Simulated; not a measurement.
# C3H7NO2Si: results and run times by method

C3H7NO2Si (SMILES C=C1CO[SiH](N)O1) has 14 atoms, and is taken here as neutral and with spin multiplicity 1. A run at the CCSD(T)/def2-SVP level (137 basis functions) took 17 s, on 4 threads of an Arm Neoverse V2. Every run below took under a minute.

Neighbour distances include: Si–O 1.69 to 1.72 Å, Si–N 1.70 Å, C–O 1.37 to 1.42 Å, C–C 1.35 to 1.53 Å. Single points, run with an electronic-structure code. Each run used 4 threads of an Arm Neoverse V2.
- PBE0 (def2-SVPD, 206 functions; also forces): 4.2 s; energy −612.51728 hartree, HOMO–LUMO gap 6.92 eV, dipole 1.45 D
- MP2 (def2-TZVPP, 326 functions; 11 frozen orbitals): 5.7 s; energy −612.30857 hartree, correlation energy −1.27733 hartree
- CCSD(T) (def2-SVP, 137 functions; 11 frozen orbitals): 17 s; energy −611.64026 hartree, correlation energy −1.10594 hartree

No ratio to PBE0/def2-SVPD is drawn for MP2/def2-TZVPP or CCSD(T)/def2-SVP, since the runs differ in settings.

Another geometry was used too. Neighbour distances include: Si–O 1.64 to 1.66 Å, Si–N 1.71 Å, C–O 1.35 to 1.40 Å, C–C 1.32 to 1.52 Å. Single point, run with an electronic-structure code. Settings: def2-SVP (137 functions); no search from other starts. r²SCAN-D4 took 1.6 s on 4 threads of an Arm Neoverse V2. Result: energy −612.76813 hartree.

The CCSD(T)/def2-SVP run was launched with `dft run input.yaml --threads 4 --pin off --max-ram 7830MiB --events-out events.jsonl --progress --plain --runs-dir runs`.

Each time is the wall time of a single run on a host shared with other jobs, which makes it rough. The times of the program are those of a development build of December 2026. Unless noted, its times include a search for a lower state from other starts. The results hold for the settings shown, and need not be converged.
